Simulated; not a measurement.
# How long does MP2 take for Ti4?

Ti4 has 4 atoms, and is taken here with a charge of +1 and with spin multiplicity 6, which need not be its ground state. A run at the MP2/def2-TZVP level (180 basis functions) took 25 s, on 4 threads of an Arm Neoverse V2, building on an earlier run.

Neighbour distances: Ti–Ti 2.48 Å. Single points, computed with an electronic-structure code. Settings: def2-TZVP (180 functions); unrestricted; no search from other starts; started from an earlier run. Each run used 4 threads of an Arm Neoverse V2.

| Method | Energy (hartree) | Correlation energy (hartree) | Wall time | Notes |
| --- | --- | --- | --- | --- |
| PBE-D4 | −3396.63196 | – | 6.0 s |  |
| revPBE-D4 | −3397.12245 | – | 6.0 s |  |
| r²SCAN-D4 | −3397.33387 | – | 17 s |  |
| HF | −3393.18552 | – | 27 s |  |
| PBE0-D4 | −3396.59249 | – | 36 s |  |
| MP2 | −3394.32476 | −1.13925 | 25 s | 20 frozen orbitals |

No ratio to PBE-D4 is drawn for r²SCAN-D4, PBE0-D4 or MP2, because of a start from an earlier run. ⟨S²⟩ of the unrestricted determinant reaches 11.70, against 8.75 for a pure spin state.

The MP2 run was launched with `dft run in.yaml --threads 4 --pin off --events-out ev --progress --plain --max-ram 4787MiB`.

Each time is the wall time of a single run on a shared host, where other jobs can slow it. The times of the program are those of a development build of December 2026. Results belong to these settings; their convergence is not shown here.
